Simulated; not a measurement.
# Timings for YCo4B: PBE and r²SCAN

The system is a crystal of composition YCo4B. A relaxation at fixed volume at the r²SCAN level (12 atoms, 8×8×6 k mesh) finished in 11 min, on 4 threads of an Intel Xeon at 2.5 GHz (Skylake/Cascade Lake).

Starting cell: 12 atoms, space group P6/mmm, edges of 5.010, 5.010 and 6.818 Å, angles of 90°, 90° and 120°, 12.35 Å³ per atom. Relaxation at fixed volume, run with an electronic-structure code. Further output: populations. Settings: plane waves to 500 eV with PAW; an 8×8×6 k mesh; spin-polarised. r²SCAN took 11 min on 4 threads of an Intel Xeon at 2.5 GHz (Skylake/Cascade Lake). Result: no gap, net moment 10.11 μB.

Starting cell: 12 atoms, space group P6/mmm, edges of 5.068, 5.068 and 6.711 Å, angles of 90°, 90° and 120°, 12.44 Å³ per atom. Relaxation of cell and atoms, computed with an electronic-structure code. Further output: populations. Settings: plane waves to 420 eV with PAW; a 9×9×6 k mesh; spin-polarised. PBE took 1.8 min on 8 threads of an Arm Neoverse V1. Result: relaxed volume 12.35 Å³/atom, no gap, net moment 7.26 μB.

The r²SCAN run was launched with `dft run input.yaml --threads 4 --pin off --max-ram 10240MiB --backend cpu --events-out ev --progress --plain --runs-dir out`.

Each time is the wall time of a single run on a shared host, where other jobs can slow it. The times of the program are those of a development build of December 2026. With spin, its times can include a search for a lower state. Results belong to these settings; their convergence is not shown here.
